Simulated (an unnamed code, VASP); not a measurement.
# What r²SCAN cost for TaRh3N4

The system is a crystal of composition TaRh3N4. A run at the r²SCAN level (8 atoms, 8×8×8 k mesh) took 7.1 s in the unnamed code, on 1 thread of an AMD EPYC 9R45 (Zen 5).

Starting cell: 8 atoms, space group Pm-3m, edges of 4.540 Å, angles of 90°, 11.70 Å³ per atom. Relaxation of cell and atoms, computed with VASP 6.6.1. Further output: populations. Settings: plane waves to 600 eV with PAW (N, Rh_pv, Ta_pv); a 3×3×3 k mesh; spin-polarised; PBE. Result: relaxed volume 10.33 Å³/atom, no gap.

Another cell: 8 atoms, space group Pm-3m, edges of 4.360 Å, angles of 90°, 10.36 Å³ per atom. Single point with forces and stress, computed with the unnamed code. Settings: plane waves to 500 eV with PAW; an 8×8×8 k mesh; no spin polarisation. r²SCAN took 7.1 s on 1 thread of an AMD EPYC 9R45 (Zen 5). Result: no gap, pressure −4.9 GPa.

The r²SCAN run was launched with `dft run input.yaml --threads 1 --pin off --max-ram 2560MiB --backend cpu --events-out ev --progress --plain --runs-dir out`.

Each time is the wall time of a single run on a host shared with other jobs, which makes it rough. The unnamed code was a development build of December 2026, and later builds may differ in speed. The 3×3×3 mesh is coarse, and a denser one would cost more. The results hold for the settings shown, and need not be converged.
